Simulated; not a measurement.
# How long does B2PLYP take for Fe2S?

Fe2S has 3 atoms, and is taken here with a charge of +1 and with spin multiplicity 6, which need not be its ground state. A run at the B2PLYP/def2-TZVP level (127 basis functions) took 42 s, on 4 threads of an Arm Neoverse V2, building on an earlier run.

Neighbour distances: Fe–Fe 2.54 Å, Fe–S 2.09 to 2.15 Å. Single points, run with an electronic-structure code. Settings: def2-TZVP (127 functions); unrestricted; started from an earlier run. Each one ran with 4 threads of an Arm Neoverse V2.
- PBE-D4 (no search from other starts): 9.0 s; energy −2924.76136 hartree
- B97M-V (no search from other starts): 40 s; energy −2924.70146 hartree
- r²SCAN-D4 (no search from other starts): 40 s; energy −2925.31671 hartree
- CAM-B3LYP-D4 (no search from other starts): 27 s; energy −2925.50492 hartree
- PBE0-D4: 4.5 min; energy −2924.77675 hartree
- B2PLYP (15 frozen orbitals; no search from other starts): 42 s; energy −2924.80180 hartree

No ratio to PBE-D4 is drawn for the higher levels, because of different settings or a start from an earlier run. ⟨S²⟩ of the unrestricted determinant reaches 10.16, against 8.75 for a pure spin state.

The B2PLYP run was launched with `dft run in.yaml --threads 4 --pin off --events-out ev --progress --plain --max-ram 3916MiB`.

Times are wall-clock times, each measured once on a host shared with other jobs, which makes it rough. The times of the program are those of a development build of December 2026. Unless noted, its times include a search for a lower state from other starts. Results belong to these settings; their convergence is not shown here.
